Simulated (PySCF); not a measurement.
# The cost of calculations on C7H10O

C7H10O (SMILES C=C(C)C1C=CCO1) has 18 atoms, and is taken here as neutral and with spin multiplicity 1. A TDDFT calculation at the PBE0/def2-SVPD level (243 basis functions) needed 41 s in PySCF, on 1 thread of an AMD EPYC 7R13 (Zen 3). Every run below took under five minutes.

Neighbour distances: C–O 1.42 to 1.43 Å, C–C 1.32 to 1.52 Å, C–H 1.07 to 1.10 Å. TDDFT calculation with polarisability, computed with PySCF 2.14.0 (with in-house routines). Settings: def2-SVPD (243 functions); density fitting. PBE0 (6 singlets and 2 triplets) took 41 s on 1 thread of an AMD EPYC 7R13 (Zen 3). Result: lowest singlet excitation 5.67 eV, HOMO–LUMO gap 6.81 eV.

Another geometry was used too. Neighbour distances: C–O 1.41 to 1.42 Å, C–C 1.33 to 1.51 Å, C–H 1.09 to 1.11 Å. TDDFT calculation with polarisability, computed with PySCF 2.14.0 (with in-house routines). Settings: def2-SVPD (243 functions); density fitting; continuum solvent, water. B3LYP (6 singlets) took 66 s on 1 thread of an AMD EPYC. Result: lowest singlet excitation 5.49 eV, HOMO–LUMO gap 6.35 eV.

Times are wall-clock times, each measured once on a host shared with other jobs, which makes it rough. The results hold for the settings shown, and need not be converged.
